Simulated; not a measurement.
# Si6O: results and run times by method

Si6O has 7 atoms, and is taken here with a charge of +1 and with spin multiplicity 2. A run at the CCSD(T)/def2-SVP level (122 basis functions) finished in 21 s, on 4 threads of an Arm Neoverse V2, building on an earlier run.

Neighbour distances: Si–Si 2.35 to 2.67 Å, Si–O 1.71 Å. Single points, run with an electronic-structure code. Settings: unrestricted; no search from other starts. Each one ran with 4 threads of an Arm Neoverse V2.

| Method | Basis | Energy (hartree) | Correlation energy (hartree) | Wall time | Notes |
| --- | --- | --- | --- | --- | --- |
| PBE-D4 | def2-TZVP (253 functions) | −1811.05814 | – | 8.5 s | started from an earlier run; also forces |
| r²SCAN-D4 | def2-TZVP (253 functions) | −1811.77725 | – | 21 s | started from an earlier run |
| HF | STO-3G (59 functions) | −1787.19090 | – | 0.65 s |  |
| HSE06-D4 | def2-TZVP (253 functions) | −1811.13699 | – | 18 s | started from an earlier run |
| PBE0-D4 | def2-TZVP (253 functions) | −1811.17648 | – | 21 s | started from an earlier run |
| ωB97M-V | def2-TZVP (253 functions) | −1811.82862 | – | 61 s | started from an earlier run |
| MP2 | def2-TZVP (253 functions) | −1809.01637 | −0.82461 | 13 s | 31 frozen orbitals; started from an earlier run |
| CCSD(T) | def2-SVP (122 functions) | −1808.25430 | −0.77584 | 21 s | 31 frozen orbitals; started from an earlier run |

No ratio to PBE-D4/def2-TZVP is drawn for the higher levels, since the runs differ in settings. ⟨S²⟩ of the unrestricted determinant reaches 1.60, against 0.75 for a pure spin state. The T1 diagnostic reaches 0.070, so coupled cluster is less dependable here than usual.

The CCSD(T)/def2-SVP run was launched with `dft run in.yaml --threads 4 --pin off --events-out ev --progress --plain --max-ram 4787MiB`.

Times are wall-clock times, each measured once on a host shared with other jobs, which makes it rough. The times of the program are those of a development build of December 2026. The results hold for the settings shown, and need not be converged.
